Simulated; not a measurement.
# Timings for Cd2H2Br2: PBE, PBE0 and more

Cd2H2Br2 has 6 atoms, and is taken here with a charge of +1 and with spin multiplicity 2. A run at the PBE0-D4/def2-TZVP level (188 basis functions) took 14 s, on 4 threads of an Arm Neoverse V1, building on an earlier run. Every run below took under a minute.

Neighbour distances: Cd–Br 2.66 to 2.67 Å, Cd–H 1.67 Å. Single points, computed with an electronic-structure code. Settings: def2-TZVP (188 functions); unrestricted; no search from other starts; core potential; started from an earlier run. Each run used 4 threads of an Arm Neoverse V1.
- PBE-D4: 14 s; energy −5484.03867 hartree
- r²SCAN-D4: 18 s; energy −5484.88994 hartree
- PBE0-D4: 14 s; energy −5484.18763 hartree

No ratio to PBE-D4 is drawn for r²SCAN-D4 or PBE0-D4, because of a start from an earlier run.

The PBE0-D4 run was launched with `dft run in.yaml --threads 4 --pin off --events-out ev --progress --plain --max-ram 3916MiB`.

Times are wall-clock times, each measured once on a host shared with other jobs, which makes it rough. The program was a development build of December 2026, and later builds may differ in speed. The results hold for the settings shown, and need not be converged.
